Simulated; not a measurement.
# MgZnBH: results and run times by method

MgZnBH (SMILES [BH]1[Mg][Zn]1) has 4 atoms, and is taken here as neutral and with spin multiplicity 1. A run at the CCSD(T)/def2-TZVPP level (141 basis functions) finished in 41 s, on 2 threads of an Arm Neoverse N1. Every run below took under a minute.

Neighbour distances: Mg–Zn 2.90 Å, Zn–B 2.10 Å, Mg–B 2.27 Å, B–H 1.24 Å. Single points, run with an electronic-structure code. Settings: def2-TZVPP (141 functions). Hardware for each run: 2 threads of an Arm Neoverse N1.

| Method | Energy (hartree) | Correlation energy (hartree) | HOMO–LUMO gap (eV) | Wall time | Notes |
| --- | --- | --- | --- | --- | --- |
| PBE-D4 | −2004.39736 | – | – | 3.2 s |  |
| r²SCAN-D4 | −2004.75588 | – | – | 6.5 s |  |
| B3LYP-D4 | −2004.90219 | – | – | 3.9 s |  |
| PBE0-D4 | −2004.42663 | – | 2.73 | 3.6 s |  |
| ωB97M-V | −2004.68600 | – | – | 14 s |  |
| CCSD(T) | −2003.36488 | −0.82130 | – | 41 s | 11 frozen orbitals |

With matching settings and hardware, r²SCAN-D4 took about 2.1 times as long as PBE-D4, ωB97M-V about 4.4 times and CCSD(T) about 13 times.

The CCSD(T) run was launched with `dft run in.yaml --threads 2 --pin off --events-out ev --progress --plain --max-ram 4352MiB`.

Times are wall-clock times, each measured once on a shared host, where other jobs can slow it. The times of the program are those of a development build of December 2026. Unless noted, its times include a search for a lower state from other starts. The results hold for the settings shown, and need not be converged.
